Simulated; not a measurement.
# Timings for ZrAl14N16: PBE, HSE06 and more

The system is a supercell of composition ZrAl14N16 with a charge of −2 per cell. A run at the HSE06 level (31 atoms, 1×1×1 shifted k mesh) finished in 20 s, on 8 threads of an AMD EPYC 7R43 (Zen 3). Every run below took under a minute.

Cell: 31 atoms, edges of 6.260, 6.260 and 10.035 Å, angles of 90°, 90° and 120°, 10.98 Å³ per atom. Single points with forces, computed with an electronic-structure code. Settings: no spin polarisation. Hardware for each run: 8 threads of an AMD EPYC 7R43 (Zen 3).
- LDA (plane waves to 420 eV with PAW (an earlier set); 1×1×1 shifted mesh): 2.6 s; gap 2.45 eV, largest force 0.241 eV/Å
- PBE (plane waves to 420 eV with PAW (an earlier set); 2×2×2 shifted mesh): 5.1 s; gap 2.23 eV, largest force 0.477 eV/Å
- r²SCAN (plane waves to 500 eV with PAW (an earlier set); 1×1×1 shifted mesh): 4.6 s; gap 2.93 eV, largest force 0.259 eV/Å
- HSE06 (plane waves to 420 eV with PAW (an earlier set); 1×1×1 shifted mesh): 20 s; gap 3.88 eV, largest force 0.277 eV/Å

With matching settings and hardware, HSE06 took about 7.7 times as long as LDA. No ratio to LDA is drawn for r²SCAN, since the runs differ in settings. From LDA to HSE06 the gap goes from 2.45 to 3.88 eV.

The HSE06 run was launched with `dft run input.yaml --threads 8 --pin off --max-ram 18841MiB --backend cpu --events-out ev --progress --plain --runs-dir out`.

Each time is the wall time of a single run on a host shared with other jobs, which makes it rough. The times of the program are those of a development build of December 2026. Gaps lie between the cell's highest filled and lowest empty level on the k mesh. The 1×1×1 mesh is coarse, and a denser one would cost more. Results belong to these settings; their convergence is not shown here.
